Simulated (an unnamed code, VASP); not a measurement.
# The cost of calculations on NaBI4

The system is a crystal of composition NaBI4. A relaxation of cell and atoms at the r²SCAN+rVV10 level (6 atoms, 6×6×6 k mesh) needed 3.3 min in the unnamed code, on 2 threads of an Arm Neoverse V2.

Starting cell: 6 atoms, space group I-4, edges of 6.831 Å, angles of 117.4°, 117.4° and 94.5°, 38.91 Å³ per atom. Relaxation of cell and atoms, computed with the unnamed code. Further output: fields on a grid. Settings: plane waves to 500 eV with PAW; a 6×6×6 k mesh; no spin polarisation. r²SCAN+rVV10 took 3.3 min on 2 threads of an Arm Neoverse V2. Result: relaxed volume 38.98 Å³/atom, gap 3.34 eV.

Starting cell: 6 atoms, space group P1, edges of 6.852, 6.917 and 6.881 Å, angles of 116.5°, 118.2° and 94.4°, 39.92 Å³ per atom. Relaxation of cell and atoms, run with VASP 6.6.1. Settings: plane waves to 500 eV with PAW (B, I, Na_pv); a 4×4×4 k mesh; no spin polarisation; PBEsol. Result: relaxed volume 38.92 Å³/atom, gap 3.12 eV.

The r²SCAN+rVV10 run was launched with `dft run input.yaml --threads 2 --pin off --max-ram 2211MiB --backend cpu --events-out ev --progress --plain --runs-dir out`.

Each time is the wall time of a single run on a shared host, where other jobs can slow it. The unnamed code was a development build of December 2026, and later builds may differ in speed. Gaps are read on the k mesh, which can miss the band edges. The results hold for the settings shown, and need not be converged.
